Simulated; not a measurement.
# C4H4BrFO: results and run times by method

C4H4BrFO (SMILES FC1=CC(Br)CO1) has 11 atoms, and is taken here as neutral and with spin multiplicity 1. A run at the CCSD(T)/def2-SVP level (136 basis functions) took 38 s, on 4 threads of an Arm Neoverse V1. Every run below took under a minute.

Neighbour distances include: C–Br 2.01 Å, C–F 1.30 Å, C–O 1.33 to 1.43 Å, C–C 1.34 to 1.53 Å. Single points, computed with an electronic-structure code. Hardware for each run: 4 threads of an Arm Neoverse V1.

| Method | Basis | Energy (hartree) | Correlation energy (hartree) | Wall time | Notes |
| --- | --- | --- | --- | --- | --- |
| MP2 | def2-TZVPP (290 functions) | −2902.00993 | −1.39290 | 12 s | 15 frozen orbitals |
| CCSD(T) | def2-SVP (136 functions) | −2901.10025 | −1.18921 | 38 s | 15 frozen orbitals |

No cost ratio is given, since the runs differ in settings.

Another geometry was used too. Neighbour distances include: C–Br 2.02 Å, C–F 1.32 Å, C–O 1.34 to 1.43 Å, C–C 1.33 to 1.54 Å. Single point, run with an electronic-structure code. Settings: def2-SVP (136 functions); no search from other starts. r²SCAN-D4 took 2.1 s on 4 threads of an Arm Neoverse V1. Result: energy −2903.28869 hartree.

The CCSD(T)/def2-SVP run was launched with `dft run input.yaml --threads 4 --pin off --max-ram 7830MiB --events-out events.jsonl --progress --plain --runs-dir runs`.

Each time is the wall time of a single run on a shared host, where other jobs can slow it. The times of the program are those of a development build of December 2026. Unless noted, its times include a search for a lower state from other starts. The results hold for the settings shown, and need not be converged.
